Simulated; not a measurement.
# The cost of calculations on WMoSe2S2

The system is a crystal of composition WMoSe2S2. A run at the G₀W₀@HSE06 level (6 atoms, 6×6×1 k mesh) took 34 s, on one NVIDIA H100 GPU and 2 threads of an AMD EPYC 7R13 (Zen 3).

Cell: 6 atoms, space group P3m1, edges of 3.253, 3.253 and 22.999 Å, angles of 90°, 90° and 120°, 35.14 Å³ per atom. Single points, run with an electronic-structure code. Settings: no spin polarisation.

| Method | Basis | k mesh | Gap (eV) | Largest force (eV/Å) | Wall time | Hardware | Notes |
| --- | --- | --- | --- | --- | --- | --- | --- |
| PBE | PAW, 420 eV | 9×9×2 | 0.98 | 0.123 | 54 s | 1 thread, Intel Xeon at 2.3 GHz | also forces, stress, bands on a path and fields on a grid |
| r²SCAN | PAW, 500 eV | 9×9×2 | 1.09 | 0.389 | 2.8 min | 1 thread, Intel Xeon at 2.3 GHz | also forces, stress, bands on a path, fields on a grid and band characters |
| HSE06 | PAW, 420 eV | 6×6×2 | 1.41 | 0.706 | 54 s | 1 × NVIDIA H100 + 2 threads, AMD EPYC 7R13 (Zen 3) | also forces, stress and bands on a path |
| PBE0 | PAW, 420 eV | 6×6×2 | 2.06 | 0.702 | 55 s | 1 × NVIDIA H100 + 2 threads, AMD EPYC 7R13 (Zen 3) | also forces, stress and bands on a path |
| G₀W₀@HSE06 | PAW, 420 eV | 6×6×1 | 1.56 | – | 34 s | 1 × NVIDIA H100 + 2 threads, AMD EPYC 7R13 (Zen 3) | 478 empty bands; screening to 100 eV; contour deformation |
| G₀W₀@PBEsol | PAW, 420 eV | 6×6×1 | 1.38 | – | 35 s | 1 × NVIDIA H100 + 2 threads, AMD EPYC 7R13 (Zen 3) | 1061 empty bands; screening to 170 eV; contour deformation |

No ratio to PBE is drawn for the higher levels, since the runs differ in hardware or settings. The 1.56 eV of G₀W₀@HSE06 is a quasiparticle gap; its starting point has 1.41 eV.

Starting cell: 6 atoms, space group P-6m2, edges of 3.211, 3.211 and 12.466 Å, angles of 90°, 90° and 120°, 18.55 Å³ per atom. Relaxations of cell and atoms, run with an electronic-structure code. Settings: a 12×12×2 k mesh; no spin polarisation. Each run used 4 threads of an Arm Neoverse V1.

| Method | Basis | Relaxed volume (Å³/atom) | Gap (eV) | Wall time | Notes |
| --- | --- | --- | --- | --- | --- |
| PBE-D4 | PAW, 420 eV | 18.66 | 0.87 | 29 s |  |
| r²SCAN+rVV10 | PAW, 500 eV | 19.33 | 0.91 | 1.8 min | also fields on a grid |

No cost ratio is given, since the runs differ in settings.

The r²SCAN+rVV10 run was launched with `dft run input.yaml --threads 4 --pin off --max-ram 5529MiB --backend cpu --events-out ev --progress --plain --runs-dir out`.

Times are wall-clock times, each measured once on a shared host, where other jobs can slow it. Other jobs may have used the GPU too. The times of the program are those of a development build of December 2026. Gaps are read on the k mesh, which can miss the band edges. Results belong to these settings; their convergence is not shown here.
